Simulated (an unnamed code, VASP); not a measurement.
# SrTe at 9 levels of theory: results, times and hardware

The system is a crystal of composition SrTe. A run at the G₀W₀@PBE level (2 atoms, 4×4×4 k mesh) needed 65 s in the unnamed code, on one NVIDIA H100 GPU and 1 thread of an AMD EPYC 7R13 (Zen 3).

Cell: 2 atoms, space group F-43m, edges of 5.268 Å, angles of 60°, 51.68 Å³ per atom. Single points, computed with the unnamed code. Settings: no spin polarisation.

| Method | Basis | k mesh | Gap (eV) | Pressure (GPa) | Wall time | Hardware | Notes |
| --- | --- | --- | --- | --- | --- | --- | --- |
| PBE | PAW, 420 eV | 6×6×6 | 2.77 | 0.2 | 7.9 s | 2 threads, Arm Neoverse N1 | also forces, stress, bands on a path and fields on a grid |
| r²SCAN | PAW, 500 eV | 4×4×4 | 3.23 | 0.0 | 1.2 s | 4 threads, Arm Neoverse V2 | also forces and stress |
| HSE06 | PAW, 420 eV | 4×4×4 | 3.56 | 0.0 | 84 s | 2 threads, Arm Neoverse N1 | also forces, stress and bands on a path |
| PBE0 | PAW, 420 eV | 4×4×4 | 4.23 | 0.0 | 83 s | 2 threads, Arm Neoverse N1 | also forces, stress and bands on a path |
| G₀W₀@HSE06 | PAW, 420 eV | 4×4×4 | 4.51 | – | 48 s | 1 × NVIDIA H100 + 1 thread, AMD EPYC 7R13 (Zen 3) | 566 empty bands; screening to 180 eV; contour deformation |
| G₀W₀@PBE | PAW, 420 eV | 4×4×4 | 4.11 | – | 65 s | 1 × NVIDIA H100 + 1 thread, AMD EPYC 7R13 (Zen 3) | 1099 empty bands; screening to 260 eV; contour deformation |
| G₀W₀@PBE0 | PAW, 420 eV | 4×4×4 | 4.75 | – | 57 s | 1 × NVIDIA H100 + 1 thread, AMD EPYC 7R13 (Zen 3) | 566 empty bands; screening to 180 eV; contour deformation |

No ratio to PBE is drawn for the higher levels, since the runs differ in hardware or settings. The 4.51 eV of G₀W₀@HSE06 is a quasiparticle gap; its starting point has 3.56 eV.

The cell is the same as above. Single points, computed with VASP 6.6.1. Settings: no spin polarisation. Hardware for each run: 1 MPI rank on an Intel Xeon Platinum 8488C (Sapphire Rapids).

| Method | Basis | k mesh | Gap (eV) | Pressure (GPa) | Notes |
| --- | --- | --- | --- | --- | --- |
| PBE | PAW (Sr_sv, Te), 500 eV | 4×4×4 | 2.77 | 0.2 |  |
| r²SCAN | PAW (Sr_sv, Te), 520 eV | 4×4×4 | 3.23 | 0.0 |  |
| HSE06 | PAW (Sr_sv, Te), 520 eV | 4×4×4 | 3.53 | 0.0 |  |
| G₀W₀@r²SCAN | PAW (Sr_sv_GW, Te_GW), 500 eV | 2×2×2 | 4.06 | – | 145 bands; screening to 60 eV; PRECFOCK = Fast |

The 4.06 eV of G₀W₀@r²SCAN is a quasiparticle gap; its starting point has 3.20 eV.

Starting cell: 2 atoms, space group F-43m, edges of 5.280 Å, angles of 60°, 52.04 Å³ per atom. Relaxations of cell and atoms, computed with the unnamed code. Settings: a 6×6×6 k mesh; no spin polarisation. Hardware for each run: 2 threads of an Arm Neoverse N1.

| Method | Basis | Relaxed volume (Å³/atom) | Gap (eV) | Wall time | Notes |
| --- | --- | --- | --- | --- | --- |
| LDA | PAW, 420 eV | 47.97 | 2.65 | 8.7 s |  |
| r²SCAN | PAW, 500 eV | 51.68 | 3.23 | 20 s | also fields on a grid |

No ratio is drawn from the two times, since the runs differ in settings.

The r²SCAN (unnamed code, relaxation) run was launched with `dft run input.yaml --threads 2 --pin off --max-ram 2211MiB --backend cpu --events-out ev --progress --plain --runs-dir out`.

Each time is the wall time of a single run on a host shared with other jobs, which makes it rough. Other jobs may have used the GPU too. The times of the unnamed code are those of a development build of December 2026. Gaps are read on the k mesh, which can miss the band edges. The 2×2×2 mesh is coarse, and a denser one would cost more. Results belong to these settings; their convergence is not shown here.
